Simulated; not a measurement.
# The cost of calculations on LiGe64

The system is a supercell of composition LiGe64 with a charge of −1 per cell. A run at the HSE06 level (65 atoms, 1×1×1 shifted k mesh) needed 60 s, on one NVIDIA GB300 GPU and 8 threads of an Arm Neoverse V2.

Cell: 65 atoms, edges of 11.351 Å, angles of 90°, 22.50 Å³ per atom. Single points with forces, populations and analysis of states, computed with an electronic-structure code. Settings: a 1×1×1 shifted k mesh; no spin polarisation; symmetry off. Each run used one NVIDIA GB300 GPU and 8 threads of an Arm Neoverse V2.
- r²SCAN (plane waves to 500 eV with PAW): 7.3 s; gap 0.58 eV, largest force 0.051 eV/Å
- HSE06 (plane waves to 420 eV with PAW): 60 s; largest force 0.052 eV/Å

No ratio is drawn from the two times, since the runs differ in settings. At one k point in this cell, the results of HSE06 may be off.

The HSE06 run was launched with `dft run in.yaml --threads 8 --pin off --max-ram 118750MiB --runs-dir r --events-out ev --progress --plain --backend cuda --devices 0,`.

Each time is the wall time of a single run on a host shared with other jobs, which makes it rough. Other jobs may have used the GPU too. The times of the program are those of a development build of December 2026. Gaps lie between the cell's highest filled and lowest empty level on the k mesh. Results belong to these settings; their convergence is not shown here.
